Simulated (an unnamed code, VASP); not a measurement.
# Be3CO: results and run times by method

The system is a crystal of composition Be3CO. A relaxation of cell and atoms at the r²SCAN level (5 atoms, 8×8×8 k mesh) finished in 14 s in the unnamed code, on 1 thread of an AMD EPYC (Zen 3).

Starting cell: 5 atoms, space group Pm-3m, edges of 3.249 Å, angles of 90°, 6.86 Å³ per atom. Relaxation of cell and atoms, run with the unnamed code. Further output: fields on a grid. Settings: plane waves to 500 eV with PAW; an 8×8×8 k mesh; no spin polarisation. r²SCAN took 14 s on 1 thread of an AMD EPYC (Zen 3). Result: relaxed volume 6.87 Å³/atom, gap 2.22 eV.

Another cell: 5 atoms, space group Pm-3m, edges of 3.248 Å, angles of 90°, 6.86 Å³ per atom. Single point with fields on a grid, run with VASP 6.6.1. Settings: plane waves to 600 eV with PAW (Be, C, O); a 6×6×6 k mesh; no spin polarisation; PBEsol with 1 MPI rank on an Intel Xeon. Result: gap 1.83 eV, pressure 0.4 GPa.

The r²SCAN run was launched with `dft run input.yaml --threads 1 --pin off --max-ram 2560MiB --backend cpu --events-out ev --progress --plain --runs-dir out`.

Times are wall-clock times, each measured once on a host shared with other jobs, which makes it rough. The unnamed code was a development build of December 2026, and later builds may differ in speed. Gaps are read on the k mesh, which can miss the band edges. Results belong to these settings; their convergence is not shown here.
